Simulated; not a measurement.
# What PBE and CCSD(T) cost for Pb2S3

Pb2S3 has 5 atoms, and is taken here as neutral and with spin multiplicity 1. A run at the CCSD(T)/def2-TZVP level (211 basis functions) took 2.6 min, on 4 threads of an Arm Neoverse V2, building on an earlier run. Every run below took under five minutes.

Neighbour distances: Pb–Pb 3.56 Å, Pb–S 2.58 to 2.78 Å, S–S 2.16 Å. Single points, computed with an electronic-structure code. Settings: def2-TZVP (211 functions); no search from other starts; core potential; started from an earlier run. Each run used 4 threads of an Arm Neoverse V2.

| Method | Energy (hartree) | Correlation energy (hartree) | HOMO–LUMO gap (eV) | Dipole (D) | Wall time | Notes |
| --- | --- | --- | --- | --- | --- | --- |
| PBE-D4 | −1580.12678 | – | 2.73 | 0.15 | 3.0 s | also forces |
| revPBE-D4 | −1580.51991 | – | 2.76 | – | 2.4 s |  |
| r²SCAN-D4 | −1580.65431 | – | 3.06 | – | 6.5 s |  |
| B3LYP-D4 | −1580.74523 | – | 3.92 | – | 4.6 s |  |
| PBE0-D4 | −1580.14206 | – | 4.36 | – | 5.5 s |  |
| r²SCANh-D4 | −1580.59702 | – | 3.66 | – | 8.0 s |  |
| RPA@PBE | −1578.18655 | −1.82372 | – | – | 7.0 s | 23 frozen orbitals |
| CCSD(T) | −1577.78207 | −1.33291 | – | – | 2.6 min | 23 frozen orbitals |

No ratio to PBE-D4 is drawn for the higher levels, since the runs differ in settings.

The CCSD(T) run was launched with `dft run in.yaml --threads 4 --pin off --events-out ev --progress --plain --max-ram 4787MiB`.

Times are wall-clock times, each measured once on a host shared with other jobs, which makes it rough. The times of the program are those of a development build of December 2026. The results hold for the settings shown, and need not be converged.
